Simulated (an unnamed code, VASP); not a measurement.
# How long does r²SCAN take for LiCl?

The system is a crystal of composition LiCl. A relaxation of cell and atoms at the r²SCAN+rVV10 level (8 atoms, 2×6×6 k mesh) took 32 s in the unnamed code, on 2 threads of an AMD EPYC 7R13 (Zen 3).

Starting cell: 8 atoms, space group Fm-3m, edges of 10.129, 3.580 and 3.581 Å, angles of 90°, 16.23 Å³ per atom. Relaxation of cell and atoms, computed with the unnamed code. Settings: plane waves to 500 eV with PAW; a 2×6×6 k mesh; no spin polarisation. r²SCAN+rVV10 took 32 s on 2 threads of an AMD EPYC 7R13 (Zen 3). Result: relaxed volume 16.40 Å³/atom, gap 7.34 eV.

The cell is the same as at the start above. Single point with forces, stress and fields on a grid, run with VASP 6.6.1. Settings: plane waves to 520 eV with PAW (Cl, Li_sv); a 2×6×6 k mesh; no spin polarisation. PBEsol result: gap 6.36 eV.

The r²SCAN+rVV10 run was launched with `dft run input.yaml --threads 2 --pin off --max-ram 29491MiB --backend cpu --events-out ev --progress --plain --runs-dir out`.

Times are wall-clock times, each measured once on a shared host, where other jobs can slow it. The times of the unnamed code are those of a development build of December 2026. Gaps are read on the k mesh, which can miss the band edges. Results belong to these settings; their convergence is not shown here.
